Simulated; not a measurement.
# What PBE and RPA@PBE cost for CH15N6NiS

CH15N6NiS has 24 atoms, and is taken here with a charge of +1 and with spin multiplicity 3, which need not be its ground state. A run at the RPA@PBE/def2-SVP level (222 basis functions) took 17 s, on 4 threads of an Arm Neoverse V1, building on an earlier run.

Neighbour distances: Ni–N 2.09 to 2.16 Å, C–S 1.61 Å, C–N 1.21 Å, N–H 1.03 to 1.04 Å. Single points, computed with an electronic-structure code. Settings: unrestricted; no search from other starts. Each run used 4 threads of an Arm Neoverse V1.

| Method | Basis | Energy (hartree) | Correlation energy (hartree) | Wall time | Notes |
| --- | --- | --- | --- | --- | --- |
| PBE-D4 | def2-SVP (222 functions) | −2280.65814 | – | 8.5 s | started from an earlier run |
| r²SCAN-D4 | cc-pVDZ (234 functions) | −2281.96084 | – | 33 s |  |
| HF | 6-31G (133 functions) | −2277.23937 | – | 7.0 s |  |
| B3LYP-D4 | 6-31G (133 functions) | −2281.82887 | – | 11 s |  |
| PBE0-D4 | def2-SVP (222 functions) | −2280.72678 | – | 17 s | started from an earlier run |
| MP2 | def2-SVP (222 functions) | −2278.76739 | −1.70240 | 19 s | 17 frozen orbitals; started from an earlier run |
| RPA@PBE | def2-SVP (222 functions) | −2279.61029 | −2.71526 | 17 s | 17 frozen orbitals; started from an earlier run |

With matching settings and hardware, B3LYP-D4/6-31G took about 1.5 times as long as HF/6-31G. No ratio to HF/6-31G is drawn for PBE0-D4/def2-SVP, MP2/def2-SVP or RPA@PBE/def2-SVP, since the runs differ in settings.

The RPA@PBE/def2-SVP run was launched with `dft run in.yaml --threads 4 --pin off --events-out ev --progress --plain --max-ram 9574MiB`.

Each time is the wall time of a single run on a host shared with other jobs, which makes it rough. The times of the program are those of a development build of December 2026. Results belong to these settings; their convergence is not shown here.
